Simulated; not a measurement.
# Timings for In32O49: PBE, HSE06 and more

The system is a supercell of composition In32O49 with a charge of −2 per cell. A run at the HSE06 level (81 atoms, 1×1×1 k mesh) took 20 s, on one NVIDIA H100 GPU and 4 threads of an AMD EPYC 7R13 (Zen 3). Every run below took under a minute.

Cell: 81 atoms, edges of 10.289 Å, angles of 90°, 13.45 Å³ per atom. Single points with forces, computed with an electronic-structure code. Settings: no spin polarisation. Each one ran with one NVIDIA H100 GPU and 4 threads of an AMD EPYC 7R13 (Zen 3).
- PBE (plane waves to 420 eV with PAW (an earlier set); 1×1×1 shifted mesh): 5.3 s; gap 1.17 eV, largest force 0.131 eV/Å
- r²SCAN (plane waves to 500 eV with PAW (an earlier set); 1×1×1 mesh): 5.3 s; gap 2.09 eV, largest force 0.128 eV/Å
- HSE06 (plane waves to 420 eV with PAW (an earlier set); 1×1×1 mesh): 20 s; gap 2.50 eV, largest force 0.335 eV/Å

No ratio to PBE is drawn for r²SCAN or HSE06, since the runs differ in settings. At one k point in this cell, the results of HSE06 may be off.

Each time is the wall time of a single run on a host shared with other jobs, which makes it rough. Other jobs may have used the GPU too. The program was a development build of December 2026, and later builds may differ in speed. Gaps lie between the cell's highest filled and lowest empty level on the k mesh. The results hold for the settings shown, and need not be converged.
